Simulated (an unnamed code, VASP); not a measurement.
# PtPb: PBE and r²SCAN

The system is a crystal of composition PtPb. A relaxation of cell and atoms at the r²SCAN level (2 atoms, 16×16×16 k mesh) finished in 77 s in the unnamed code, on 1 thread of an Arm Neoverse V2.

Starting cell: 2 atoms, space group Pm-3m, edges of 3.476 Å, angles of 90°, 20.99 Å³ per atom. Relaxation of cell and atoms, computed with the unnamed code. Further output: fields on a grid. Settings: plane waves to 500 eV with PAW; a 16×16×16 k mesh; no spin polarisation. r²SCAN took 77 s on 1 thread of an Arm Neoverse V2. Result: relaxed volume 20.92 Å³/atom, no gap.

Starting cell: 2 atoms, space group Pm-3m, edges of 3.532 Å, angles of 90°, 22.04 Å³ per atom. Relaxation of cell and atoms, run with VASP 6.6.1. Settings: plane waves to 500 eV with PAW (Pb_d, Pt); a 6×6×6 k mesh; no spin polarisation; PBE. Result: relaxed volume 21.54 Å³/atom, no gap.

A busy host probably lengthened the run of PBE.

The r²SCAN run was launched with `dft run input.yaml --threads 1 --pin off --max-ram 2560MiB --backend cpu --events-out ev --progress --plain --runs-dir out`.

Each time is the wall time of a single run on a shared host, where other jobs can slow it. The unnamed code was a development build of December 2026, and later builds may differ in speed. Results belong to these settings; their convergence is not shown here.
